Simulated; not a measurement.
CH6AlBGe: results and run times by method

CH6AlBGe has 10 atoms, and is taken here as neutral and with spin multiplicity 1. A run at the CCSD(T)/def2-SVP level (108 basis functions) took 5.1 s, on 2 threads of an Intel Xeon 6975P-C (Granite Rapids).

Neighbour distances include: Al–Ge 2.53 Å, Ge–C 1.98 Å, B–Ge 1.95 Å, Al–C 1.97 Å. Single points, run with an electronic-structure code. Each run used 2 threads of an Intel Xeon 6975P-C (Granite Rapids).

Method   Basis                       Energy (hartree)  Correlation energy (hartree)  Wall time  Notes
MP2      def2-TZVPP (236 functions)  −2383.92527       −0.63072                      4.2 s      16 frozen orbitals
CCSD(T)  def2-SVP (108 functions)    −2383.47171       −0.59731                      5.1 s      16 frozen orbitals

No cost ratio is given, since the runs differ in settings.

The CCSD(T)/def2-SVP run was launched with:
    dft run input.yaml --threads 2 --pin off --max-ram 4350MiB --events-out events.jsonl --progress --plain --runs-dir runs

Each time is the wall time of a single run on a shared host, where other jobs can slow it. The times of the program are those of a development build of December 2026. Unless noted, its times include a search for a lower state from other starts. The results hold for the settings shown, and need not be converged.
